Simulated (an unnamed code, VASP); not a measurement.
# How long does r²SCAN take for YBiO3?

The system is a crystal of composition YBiO3. A relaxation of cell and atoms at the r²SCAN+rVV10 level (10 atoms, 6×6×6 k mesh) took 49 min in VASP, with 1 MPI rank on an Intel Xeon (Emerald Rapids).

Starting cell: 10 atoms, space group Pm-3m, edges of 6.159 Å, angles of 60°, 16.52 Å³ per atom. Relaxation of cell and atoms, computed with VASP 6.6.1. Settings: plane waves to 660 eV with PAW (Bi_d, O, Y_sv); a 6×6×6 k mesh; no spin polarisation. r²SCAN+rVV10 took 49 min with 1 MPI rank on an Intel Xeon (Emerald Rapids). Result: relaxed volume 16.48 Å³/atom, no gap.

The time of r²SCAN+rVV10 includes a first relaxation with PBE, which took 8.4 min.

Starting cell: 5 atoms, space group Pm-3m, edges of 4.408 Å, angles of 90°, 17.13 Å³ per atom. Relaxation of cell and atoms, run with the unnamed code. Further output: fields on a grid. Settings: plane waves to 420 eV with PAW; an 8×8×8 k mesh; no spin polarisation; PBE. Result: relaxed volume 17.02 Å³/atom, no gap.

Each step of the r²SCAN+rVV10 run was launched with `mpirun -np 1 vasp_std > vasp.out`.

Times are wall-clock times, each measured once on a host shared with other jobs, which makes it rough. The results hold for the settings shown, and need not be converged.
